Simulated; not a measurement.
# Timings for LiBeH3: PBE and r²SCAN

The system is a periodic cell of composition LiBeH3. A run at the r²SCAN level (30 atoms, 6×6×4 k mesh) needed 39 s, on 1 thread of an Intel Xeon 6975P-C (Granite Rapids).

Cell: 30 atoms, space group Cmcm, edges of 5.867, 5.867 and 8.323 Å, angles of 90°, 90° and 59.8°, 8.25 Å³ per atom. Single points with forces, stress, populations and field gradients, computed with an electronic-structure code. Settings: a 6×6×4 k mesh; no spin polarisation. Each run used 1 thread of an Intel Xeon 6975P-C (Granite Rapids).

| Method | Basis | Gap (eV) | Pressure (GPa) | Largest force (eV/Å) | Wall time |
| --- | --- | --- | --- | --- | --- |
| PBE | PAW, 420 eV | 4.48 | 0.3 | 0.077 | 19 s |
| r²SCAN | PAW, 500 eV | 4.89 | −0.2 | 0.142 | 39 s |

No ratio is drawn from the two times, since the runs differ in settings.

The r²SCAN run was launched with `dft run input.yaml --threads 1 --pin off --max-ram 2560MiB --backend cpu --events-out ev --progress --plain --runs-dir out`.

Each time is the wall time of a single run on a shared host, where other jobs can slow it. The times of the program are those of a development build of December 2026. Gaps are read on the k mesh, which can miss the band edges. Results belong to these settings; their convergence is not shown here.
